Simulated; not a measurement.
# What HF and r²SCAN cost for AlGeSiH5

AlGeSiH5 has 8 atoms, and is taken here as neutral and with spin multiplicity 1. A run at the r²SCAN-D4/def2-SVP level (93 basis functions) took 1.6 s, on 2 threads of an Intel Xeon Platinum 8259CL (Cascade Lake). Every run below took under ten seconds.

Neighbour distances include: Al–Ge 2.70 Å, Al–Si 2.37 Å, Ge–H 1.70 to 1.77 Å, Si–H 1.53 Å. Single points, run with an electronic-structure code. Each run used 2 threads of an Intel Xeon Platinum 8259CL (Cascade Lake).
- r²SCAN-D4 (def2-SVP, 93 functions; no search from other starts): 1.6 s; energy −2611.33041 hartree, HOMO–LUMO gap 1.36 eV
- HF (STO-3G, 41 functions): 0.44 s; energy −2579.09175 hartree

No cost ratio is given, since the runs differ in settings.

The r²SCAN-D4/def2-SVP run was launched with `dft run input.yaml --threads 2 --pin off --max-ram 4350MiB --events-out events.jsonl --progress --plain --runs-dir runs`.

Each time is the wall time of a single run on a host shared with other jobs, which makes it rough. The times of the program are those of a development build of December 2026. Unless noted, its times include a search for a lower state from other starts. Results belong to these settings; their convergence is not shown here.
